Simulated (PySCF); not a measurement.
# Timings for C10H10N2: PBE, B3LYP and more

C10H10N2 (SMILES Cc1nc2ccccc2nc1C) has 22 atoms, and is taken here as neutral and with spin multiplicity 1. An NMR calculation at the B3LYP/pcSseg-1 level (254 basis functions) finished in 70 s in PySCF, on 1 thread of an Intel Xeon at 2.3 GHz. Every run below took under five minutes.

Neighbour distances: C–N 1.31 to 1.35 Å, C–C 1.37 to 1.49 Å, C–H 1.08 to 1.09 Å. NMR calculations, computed with PySCF 2.14.0 (with in-house routines). Settings: pcSseg-1 (254 functions); density fitting. Each one ran with 1 thread of an Intel Xeon at 2.3 GHz.
- PBE: 1.8 min; mean C shielding 64.1 ppm, mean H shielding 26.73 ppm, HOMO–LUMO gap 2.92 eV
- B3LYP: 70 s; mean C shielding 61.1 ppm, mean H shielding 26.91 ppm, HOMO–LUMO gap 4.87 eV
- PBE0 (also fields on a grid): 93 s; mean C shielding 66.9 ppm, mean H shielding 26.72 ppm, HOMO–LUMO gap 5.27 eV

At the same numerical settings on the same kind of machine, B3LYP took about 0.66 times as long as PBE. A ratio under one can come from fewer iterations or a quieter host. No ratio to PBE is drawn for PBE0, since the runs differ in settings.

Each time is the wall time of a single run on a shared host, where other jobs can slow it. The results hold for the settings shown, and need not be converged.
